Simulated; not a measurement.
# Sr7Ti8O24 at 3 levels of theory: results, times and hardware

The system is a supercell of composition Sr7Ti8O24. A run at the HSE06 level (39 atoms, 1×1×1 shifted k mesh) finished in 9.5 s, on one NVIDIA GB200 GPU and 8 threads of an Arm Neoverse V2. Every run below took under a minute.

Cell: 39 atoms, edges of 7.783 Å, angles of 90°, 12.09 Å³ per atom. Single points with forces, populations and analysis of states, computed with an electronic-structure code. Settings: a 1×1×1 shifted k mesh; no spin polarisation; symmetry off.

| Method | Basis | Gap (eV) | Largest force (eV/Å) | Wall time | Hardware |
| --- | --- | --- | --- | --- | --- |
| PBE | PAW, 420 eV | 0.04 | 0.111 | 26 s | 2 threads, AMD EPYC 7R13 (Zen 3) |
| r²SCAN | PAW, 500 eV | 0.05 | 0.107 | 52 s | 2 threads, AMD EPYC 7R13 (Zen 3) |
| HSE06 | PAW, 420 eV | 0.40 | 0.235 | 9.5 s | 1 × NVIDIA GB200 + 8 threads, Arm Neoverse V2 |

No ratio to PBE is drawn for r²SCAN or HSE06, since the runs differ in hardware or settings. The gap is 0.36 eV wider with HSE06 than with PBE. At one k point in this cell, the results of HSE06 may be off.

The HSE06 run was launched with `dft run in.yaml --threads 8 --pin off --max-ram 118750MiB --runs-dir r --events-out ev --progress --plain --backend cuda --devices 0, --max-vram 170GiB`.

Times are wall-clock times, each measured once on a host shared with other jobs, which makes it rough. Other jobs may have used the GPU too. The program was a development build of December 2026, and later builds may differ in speed. Gaps lie between the cell's highest filled and lowest empty level on the k mesh. The 1×1×1 mesh is coarse, and a denser one would cost more. The results hold for the settings shown, and need not be converged.
